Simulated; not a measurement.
# What ωB97 and PBE0 cost for CH6BFN2O

CH6BFN2O has 12 atoms, and is taken here with a charge of −1 and with spin multiplicity 2. A run at the PBE0/def2-mTZVPP level (164 basis functions) took 3.5 s, on 4 threads of an Intel Xeon 6975P-C (Granite Rapids). Every run below took under a minute.

Neighbour distances include: C–F 1.41 Å, B–O 1.38 Å, C–N 1.40 Å, B–N 1.41 to 1.44 Å. Single points, computed with an electronic-structure code. Settings: unrestricted. Each one ran with 4 threads of an Intel Xeon 6975P-C (Granite Rapids).

| Method | Basis | Energy (hartree) | Wall time | Notes |
| --- | --- | --- | --- | --- |
| PBE0 | def2-mTZVPP (164 functions) | −350.94331 | 3.5 s | also forces |
| ωB97 | cc-pVTZ-DK (264 functions) | −351.46786 | 18 s |  |

No cost ratio is given, since the runs differ in settings.

The PBE0/def2-mTZVPP run was launched with `dft run in.yaml --threads 4 --pin off --events-out ev --progress --plain --max-ram 10444MiB`.

Each time is the wall time of a single run on a shared host, where other jobs can slow it. The times of the program are those of a development build of December 2026. Unless noted, its times include a search for a lower state from other starts. Results belong to these settings; their convergence is not shown here.
